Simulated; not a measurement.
How long does PBE0 take for Si7H7?

Si7H7 has 14 atoms, and is taken here as neutral and with spin multiplicity 2. A run at the PBE0-D4/def2-SVP level (161 basis functions) took 23 s, on 4 threads of an Intel Xeon at 2.5 GHz. Every run below took under a minute.

Neighbour distances: Si–Si 2.17 to 2.76 Å, Si–H 1.50 to 1.54 Å. Single points, run with an electronic-structure code. Settings: def2-SVP (161 functions); unrestricted; no search from other starts. Each run used 4 threads of an Intel Xeon at 2.5 GHz.

Method    Energy (hartree)  Wall time  Notes
PBE-D4    −2028.93142       11 s       started from an earlier run
BHLYP-D4  −2029.94192       19 s       started from an earlier run
PBE0-D4   −2029.11983       23 s

No ratio to PBE-D4 is drawn for BHLYP-D4 or PBE0-D4, because of different settings or a start from an earlier run.

The PBE0-D4 run was launched with:
    dft run in.yaml --threads 4 --pin off --events-out ev --progress --plain --max-ram 4787MiB

Each time is the wall time of a single run on a shared host, where other jobs can slow it. The program was a development build of December 2026, and later builds may differ in speed. Results belong to these settings; their convergence is not shown here.
